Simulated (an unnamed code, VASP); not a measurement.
# Timings for RhPt: PBE, B3LYP and more

The system is a crystal of composition RhPt. A relaxation of cell and atoms at the B3LYP level (2 atoms, 5×5×5 k mesh) took 60 s in the unnamed code, on one NVIDIA H100 GPU and 2 threads of an AMD EPYC 7R13 (Zen 3).

Starting cell: 2 atoms, space group Fm-3m, edges of 3.653 Å, angles of 60°, 17.24 Å³ per atom. Relaxations of cell and atoms, run with the unnamed code. Settings: plane waves to 420 eV with PAW; no spin polarisation.
- PBE (9×9×9 mesh): 2.8 s on 2 threads of an Arm Neoverse V2; relaxed volume 17.26 Å³/atom, no gap
- HF (5×5×5 mesh): 66 s on one NVIDIA H100 GPU and 2 threads of an AMD EPYC 7R13 (Zen 3); relaxed volume 18.72 Å³/atom, no gap
- B3LYP (5×5×5 mesh; also fields on a grid): 60 s on one NVIDIA H100 GPU and 2 threads of an AMD EPYC 7R13 (Zen 3); relaxed volume 17.58 Å³/atom, no gap
- HSE06 (5×5×5 mesh): 72 s on one NVIDIA H100 GPU and 2 threads of an AMD EPYC 7R13 (Zen 3); relaxed volume 16.68 Å³/atom, no gap
- PBEsol0 (5×5×5 mesh): 2.0 min on one NVIDIA H100 GPU and 2 threads of an AMD EPYC 7R13 (Zen 3); relaxed volume 16.21 Å³/atom, no gap

No ratio to PBE is drawn for B3LYP, HSE06 or PBEsol0, since the runs differ in hardware and settings.

Starting cell: 2 atoms, space group Fm-3m, edges of 3.477 Å, angles of 60°, 14.86 Å³ per atom. Relaxation of cell and atoms, run with VASP 6.6.1. Further output: populations. Settings: plane waves to 550 eV with PAW (Pt, Rh_pv); a 6×6×6 k mesh; noncollinear spin. r²SCAN+SOC result: relaxed volume 16.91 Å³/atom.

r²SCAN+SOC includes a first relaxation with PBE.

Each step of the r²SCAN+SOC run was launched with `mpirun -np 1 vasp_ncl > vasp.out`.

Times are wall-clock times, each measured once on a shared host, where other jobs can slow it. Other jobs may have used the GPU too. The unnamed code was a development build of December 2026, and later builds may differ in speed. Results belong to these settings; their convergence is not shown here.
